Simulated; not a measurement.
# WTlF6: results and run times by method

The system is a crystal of composition WTlF6. A run at the r²SCAN level (8 atoms, 8×8×8 k mesh) needed 56 s, on 4 threads of an Arm Neoverse V1. Every run below took under a minute.

Cell: 8 atoms, space group Fm-3m, edges of 6.748 Å, angles of 60°, 27.16 Å³ per atom. Single points with forces, stress and populations, run with an electronic-structure code. Each run used 4 threads of an Arm Neoverse V1.

| Method | Basis | k mesh | Gap (eV) | Pressure (GPa) | Largest force (eV/Å) | Net moment (μB) | Wall time | Notes |
| --- | --- | --- | --- | --- | --- | --- | --- | --- |
| PBE | PAW, 420 eV | 4×4×4 | none | 0.0 | 0.001 | 1.00 | 4.5 s | spin-polarised |
| r²SCAN | PAW, 500 eV | 8×8×8 | none | −1.8 | 0.458 | – | 56 s | no spin polarisation; also bands on a path, DOS, Bader charges and fields on a grid |

No cost ratio is given, since the runs differ in settings.

The r²SCAN run was launched with `dft run input.yaml --threads 4 --pin off --max-ram 8192MiB --backend cpu --events-out ev --progress --plain --runs-dir out`.

Each time is the wall time of a single run on a shared host, where other jobs can slow it. The times of the program are those of a development build of December 2026. Results belong to these settings; their convergence is not shown here.
